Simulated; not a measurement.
# How long does MP2 take for BeSi4?

BeSi4 has 5 atoms, and is taken here with a charge of −1 and with spin multiplicity 2. A run at the MP2/def2-TZVPD level (194 basis functions) took 4.9 s, on 4 threads of an Arm Neoverse V2, building on an earlier run. Every run below took under a minute.

Neighbour distances: Si–Si 2.39 to 2.60 Å, Be–Si 2.13 to 2.24 Å. Single points, computed with an electronic-structure code. Settings: unrestricted; no search from other starts. Each run used 4 threads of an Arm Neoverse V2.

| Method | Basis | Energy (hartree) | Correlation energy (hartree) | Wall time | Notes |
| --- | --- | --- | --- | --- | --- |
| LDA | def2-TZVPD (194 functions) | −1167.95891 | – | 2.4 s | started from an earlier run |
| revPBE-D4 | def2-TZVPD (194 functions) | −1172.54113 | – | 4.6 s | started from an earlier run |
| r²SCAN-D4 | def2-TZVPD (194 functions) | −1172.62954 | – | 25 s | started from an earlier run |
| HF | STO-3G (41 functions) | −1156.53555 | – | 0.25 s |  |
| B3LYP-D4 | def2-TZVPD (194 functions) | −1172.81084 | – | 13 s | started from an earlier run |
| PBE0-D4 | def2-TZVPD (194 functions) | −1172.24205 | – | 9.5 s | started from an earlier run |
| MP2 | def2-TZVPD (194 functions) | −1170.84031 | −0.54072 | 4.9 s | 20 frozen orbitals; started from an earlier run |

No ratio to LDA/def2-TZVPD is drawn for the higher levels, because of a start from an earlier run. The highest filled level lies above zero in at least one run, where the extra charge is then held only by the finite basis.

The MP2/def2-TZVPD run was launched with `dft run in.yaml --threads 4 --pin off --events-out ev --progress --plain --max-ram 4787MiB`.

Each time is the wall time of a single run on a host shared with other jobs, which makes it rough. The times of the program are those of a development build of December 2026. The results hold for the settings shown, and need not be converged.
